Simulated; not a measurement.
# Timings for C3H5LiZn: HF and r²SCAN

C3H5LiZn has 10 atoms, and is taken here as neutral and with spin multiplicity 1. A run at the r²SCAN-D4/def2-SVP level (107 basis functions) needed 2.7 s, on 2 threads of an Arm Neoverse V1. Every run below took under ten seconds.

Neighbour distances include: Zn–C 2.37 Å, Li–Zn 2.41 Å, C–C 1.34 to 1.44 Å, Li–C 2.47 to 2.49 Å. Single points, run with an electronic-structure code. Each run used 2 threads of an Arm Neoverse V1.
- r²SCAN-D4 (def2-SVP, 107 functions; no search from other starts): 2.7 s; energy −1903.71119 hartree
- HF (STO-3G, 43 functions): 1.1 s; energy −1879.62237 hartree

No cost ratio is given, since the runs differ in settings.

The r²SCAN-D4/def2-SVP run was launched with `dft run input.yaml --threads 2 --pin off --max-ram 4350MiB --events-out events.jsonl --progress --plain --runs-dir runs`.

Times are wall-clock times, each measured once on a shared host, where other jobs can slow it. The program was a development build of December 2026, and later builds may differ in speed. Unless noted, its times include a search for a lower state from other starts. The results hold for the settings shown, and need not be converged.
